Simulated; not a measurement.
# What HF and r²SCAN cost for GaBSiNH6

GaBSiNH6 has 10 atoms, and is taken here with a charge of +1 and with spin multiplicity 1. A run at the r²SCAN-D4/def2-SVP level (108 basis functions) finished in 2.2 s, on 2 threads of an Arm Neoverse V2.

Neighbour distances: Si–N 1.79 Å, B–N 1.27 Å, Si–H 1.46 to 1.49 Å, B–H 1.14 Å. No bond of normal length joins BSiNH4, Ga, H and H, which come within 0.82 Å. Single points, run with an electronic-structure code. Each one ran with 2 threads of an Arm Neoverse V2.

| Method | Basis | Energy (hartree) | HOMO–LUMO gap (eV) | Wall time | Notes |
| --- | --- | --- | --- | --- | --- |
| r²SCAN-D4 | def2-SVP (108 functions) | −2296.81318 | 4.76 | 2.2 s | no search from other starts |
| HF | STO-3G (43 functions) | −2267.85203 | – | 1.5 s |  |

No ratio is drawn from the two times, since the runs differ in settings.

The r²SCAN-D4/def2-SVP run was launched with `dft run input.yaml --threads 2 --pin off --max-ram 4350MiB --events-out events.jsonl --progress --plain --runs-dir runs`.

Times are wall-clock times, each measured once on a shared host, where other jobs can slow it. The times of the program are those of a development build of December 2026. Unless noted, its times include a search for a lower state from other starts. The results hold for the settings shown, and need not be converged.
